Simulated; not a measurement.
# The cost of calculations on C4H7Ga

C4H7Ga has 12 atoms, and is taken here as neutral and with spin multiplicity 3, which need not be its ground state. A run at the ωB97X/def2-TZVPD level (265 basis functions) finished in 63 s, on 4 threads of an Arm Neoverse V1.

Neighbour distances: Ga–C 1.95 Å, C–C 1.30 to 1.50 Å, Ga–H 1.57 Å, C–H 1.09 Å. Single points, computed with an electronic-structure code. Settings: unrestricted. Each one ran with 4 threads of an Arm Neoverse V1.
- LC-ωPBE (cc-pVTZ, 261 functions; also forces): 24 s; energy −2080.99722 hartree, dipole 5.93 D
- ωB97X (def2-TZVPD, 265 functions): 63 s; energy −2081.32863 hartree

No cost ratio is given, since the runs differ in settings.

The ωB97X/def2-TZVPD run was launched with `dft run in.yaml --threads 4 --pin off --events-out ev --progress --plain --max-ram 10444MiB`.

Times are wall-clock times, each measured once on a host shared with other jobs, which makes it rough. The program was a development build of December 2026, and later builds may differ in speed. Unless noted, its times include a search for a lower state from other starts. Results belong to these settings; their convergence is not shown here.
